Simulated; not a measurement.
How long does CCSD(T) take for C4F4?

C4F4 (SMILES FC#CF.FC#CF) has 8 atoms, and is taken here as neutral and with spin multiplicity 1. A run at the CCSD(T)/6-31G* level (120 basis functions) finished in 1.8 min, on 1 thread of an Intel Xeon at 2.5 GHz (Skylake/Cascade Lake). Every run below took under five minutes.

Neighbour distances: C–F 1.28 to 1.29 Å, C–C 1.20 Å. No bond of normal length joins C2F2 and C2F2, which come within 3.11 Å. Single points, run with an electronic-structure code. Settings: 6-31G* (120 functions). Each one ran with 1 thread of an Intel Xeon at 2.5 GHz (Skylake/Cascade Lake).

Method                Energy (hartree)  Correlation energy (hartree)  Wall time  Notes
PBE-D4                −550.92906        –                             5.1 s
PBEsol-D4             −549.13186        –                             4.2 s
B97M-V                −551.33275        –                             17 s
HF                    −548.90476        –                             5.8 s
CAM-B3LYP-D3(BJ)-ATM  −551.29806        –                             7.8 s
revPBE0-D3(BJ)        −551.21978        –                             7.8 s
r²SCANh-D4            −551.18437        –                             13 s
B2PLYP                −551.02146        –                             17 s       8 frozen orbitals
RPA@PBE               −550.55416        −1.72998                      18 s       8 frozen orbitals
CCSD(T)               −550.13838        −1.23362                      1.8 min    8 frozen orbitals

With matching settings and hardware, B97M-V took about 3.9 times as long as PBEsol-D4, and CAM-B3LYP-D3(BJ)-ATM about 1.9 times. No ratio to PBEsol-D4 is drawn for the other higher levels, because of different settings or possibly different loads on the hosts. A busy host probably lengthened the runs of HF, B2PLYP and RPA@PBE.

The CCSD(T) run was launched with:
    dft run job.yaml --threads 1 --pin off --max-ram 2610MiB --events-out events.jsonl --progress --plain --runs-dir runs

Times are wall-clock times, each measured once on a shared host, where other jobs can slow it. The program was a development build of December 2026, and later builds may differ in speed. Unless noted, its times include a search for a lower state from other starts. The results hold for the settings shown, and need not be converged.
